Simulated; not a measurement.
# The cost of calculations on KLiSiH4

KLiSiH4 has 7 atoms, and is taken here as neutral and with spin multiplicity 1. A run at the CCSD(T)/def2-TZVPD level (132 basis functions) needed 26 s, on 1 thread of an Intel Xeon at 2.7 GHz. Every run below took under a minute.

Neighbour distances: K–Li 2.90 Å, Li–Si 2.48 Å, Si–H 1.45 to 1.46 Å. Single points, computed with an electronic-structure code. Settings: def2-TZVPD (132 functions). Hardware for each run: 1 thread of an Intel Xeon at 2.7 GHz.

| Method | Energy (hartree) | Correlation energy (hartree) | Wall time | Notes |
| --- | --- | --- | --- | --- |
| PBE-D4 | −898.88778 | – | 4.2 s |  |
| B97M-V | −899.08407 | – | 17 s |  |
| PBE0 | −898.96783 | – | 6.6 s |  |
| ωB97M-V | −899.20923 | – | 17 s |  |
| ωB97X | −899.27688 | – | 18 s |  |
| CCSD(T) | −898.22550 | −0.41335 | 26 s | 10 frozen orbitals |

With matching settings and hardware, ωB97M-V took about as long as B97M-V. No ratio to B97M-V is drawn for CCSD(T), since the runs differ in settings.

The CCSD(T) run was launched with `dft run in.yaml --threads 1 --pin off --max-ram 2610MiB --events-out events.jsonl --progress --plain --runs-dir runs`.

Times are wall-clock times, each measured once on a host shared with other jobs, which makes it rough. The program was a development build of December 2026, and later builds may differ in speed. Unless noted, its times include a search for a lower state from other starts. Results belong to these settings; their convergence is not shown here.
